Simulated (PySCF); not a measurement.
# The cost of calculations on C4H4N2O2

C4H4N2O2 (SMILES O=C(O)c1c[nH]cn1) has 12 atoms, and is taken here as neutral and with spin multiplicity 1. An NMR calculation at the PBE0/pcSseg-1 level (156 basis functions) needed 21 s in PySCF, on 1 thread of an Arm Neoverse V1. Every run below took under a minute.

Neighbour distances include: C–O 1.21 to 1.33 Å, C–N 1.30 to 1.37 Å, C–C 1.38 to 1.46 Å, O–H 0.97 Å. NMR calculations with field gradients, run with PySCF 2.14.0 (with in-house routines). Settings: density fitting. Each run used 1 thread of an Arm Neoverse V1.

| Method | Basis | Mean C shielding (ppm) | Mean H shielding (ppm) | HOMO–LUMO gap (eV) | Wall time | Notes |
| --- | --- | --- | --- | --- | --- | --- |
| LDA | 6-311G** (168 functions) | 42.3 | 24.28 | 4.47 | 20 s | also a triplet excitation |
| PBE0 | pcSseg-1 (156 functions) | 43.6 | 24.18 | 6.56 | 21 s | also fields on a grid |

No ratio is drawn from the two times, since the runs differ in settings.

Each time is the wall time of a single run on a host shared with other jobs, which makes it rough. The results hold for the settings shown, and need not be converged.
